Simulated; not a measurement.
C2H2F2Ga: results and run times by method

C2H2F2Ga (SMILES [CH][CH].[F][Ga][F]) has 7 atoms, and is taken here as neutral and with spin multiplicity 2. A run at the r²SCAN-D4/def2-SVP level (98 basis functions) took 1.9 s, on 2 threads of an Intel Xeon Platinum 8488C (Sapphire Rapids). Every run below took under ten seconds.

Neighbour distances: Ga–F 1.84 to 1.85 Å, C–C 1.20 Å, C–H 1.05 to 1.06 Å. No bond of normal length joins C2H2 and GaF2, which come within 2.54 Å. Single points, computed with an electronic-structure code. Settings: unrestricted. Each one ran with 2 threads of an Intel Xeon Platinum 8488C (Sapphire Rapids).

Method     Basis                    Energy (hartree)  Wall time  Notes
r²SCAN-D4  def2-SVP (98 functions)  −2201.30577       1.9 s      no search from other starts
HF         STO-3G (40 functions)    −2172.83439       6.9 s

No ratio is drawn from the two times, since the runs differ in settings. ⟨S²⟩ of the unrestricted determinant reaches 1.37, against 0.75 for a pure spin state.

The r²SCAN-D4/def2-SVP run was launched with:
    dft run input.yaml --threads 2 --pin off --max-ram 4350MiB --events-out events.jsonl --progress --plain --runs-dir runs

Times are wall-clock times, each measured once on a host shared with other jobs, which makes it rough. The times of the program are those of a development build of December 2026. Unless noted, its times include a search for a lower state from other starts. The results hold for the settings shown, and need not be converged.
